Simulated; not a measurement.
How long does CCSD(T) take for C3H3GaS?

C3H3GaS has 8 atoms, and is taken here as neutral and with spin multiplicity 1. A run at the CCSD(T)/def2-SVP level (107 basis functions) needed 9.0 s, on 2 threads of an Arm Neoverse V2. Every run below took under a minute.

Neighbour distances: Ga–S 2.41 Å, C–S 1.86 Å, C–C 1.21 to 1.46 Å, C–H 1.07 to 1.09 Å. Single points, run with an electronic-structure code. Each run used 2 threads of an Arm Neoverse V2.

Method   Basis                       Energy (hartree)  Correlation energy (hartree)  HOMO–LUMO gap (eV)  Dipole (D)  Wall time  Notes
PBE0     def2-TZVPD (238 functions)  −2438.64840       –                             4.94                2.22        11 s       also forces
MP2      def2-TZVPP (225 functions)  −2436.99178       −0.84517                      –                   –           6.0 s      17 frozen orbitals
CCSD(T)  def2-SVP (107 functions)    −2436.39621       −0.76800                      –                   –           9.0 s      17 frozen orbitals

No ratio to PBE0/def2-TZVPD is drawn for MP2/def2-TZVPP or CCSD(T)/def2-SVP, since the runs differ in settings.

Another geometry was used too. Neighbour distances: Ga–S 2.39 Å, C–S 1.85 Å, C–C 1.21 to 1.44 Å, C–H 1.05 to 1.09 Å. Single point, run with an electronic-structure code. Settings: def2-SVP (107 functions); no search from other starts. r²SCAN-D4 took 2.1 s on 2 threads of an Arm Neoverse V2. Result: energy −2438.56131 hartree.

The CCSD(T)/def2-SVP run was launched with:
    dft run input.yaml --threads 2 --pin off --max-ram 4350MiB --events-out events.jsonl --progress --plain --runs-dir runs

Each time is the wall time of a single run on a shared host, where other jobs can slow it. The times of the program are those of a development build of December 2026. Unless noted, its times include a search for a lower state from other starts. Results belong to these settings; their convergence is not shown here.
